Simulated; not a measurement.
# RbO at 3 levels of theory: results, times and hardware

The system is a crystal of composition RbO. A run at the HSE06 level (4 atoms, 4×4×6 k mesh) needed 4.5 min, on 1 thread of an Intel Xeon 6975P-C (Granite Rapids). Every run below took under five minutes.

Cell: 4 atoms, space group Immm, edges of 5.161, 5.161 and 4.263 Å, angles of 114.3°, 114.3° and 71.9°, 23.23 Å³ per atom. Single points, run with an electronic-structure code. Settings: plane waves to 420 eV with PAW; no spin polarisation. Hardware for each run: 1 thread of an Intel Xeon 6975P-C (Granite Rapids).
- PBE (6×6×8 mesh; started from an earlier run; also analysis of states): 3.8 s; gap 1.79 eV
- PBEsol (6×6×8 mesh; also forces, stress, bands on a path, DOS, Bader charges, populations and fields on a grid): 35 s; gap 1.72 eV, pressure −2.2 GPa, largest force 0.391 eV/Å
- HSE06 (4×4×6 mesh; also forces, stress, bands on a path, DOS, populations and fields on a grid): 4.5 min; gap 3.36 eV, pressure −1.4 GPa, largest force 0.706 eV/Å

No ratio to PBE is drawn for HSE06, since the runs differ in settings.

The HSE06 run was launched with `dft run input.yaml --threads 1 --pin off --max-ram 2560MiB --backend cpu --events-out ev --progress --plain --runs-dir out`.

Each time is the wall time of a single run on a shared host, where other jobs can slow it. The program was a development build of December 2026, and later builds may differ in speed. Gaps are read on the k mesh, which can miss the band edges. Results belong to these settings; their convergence is not shown here.
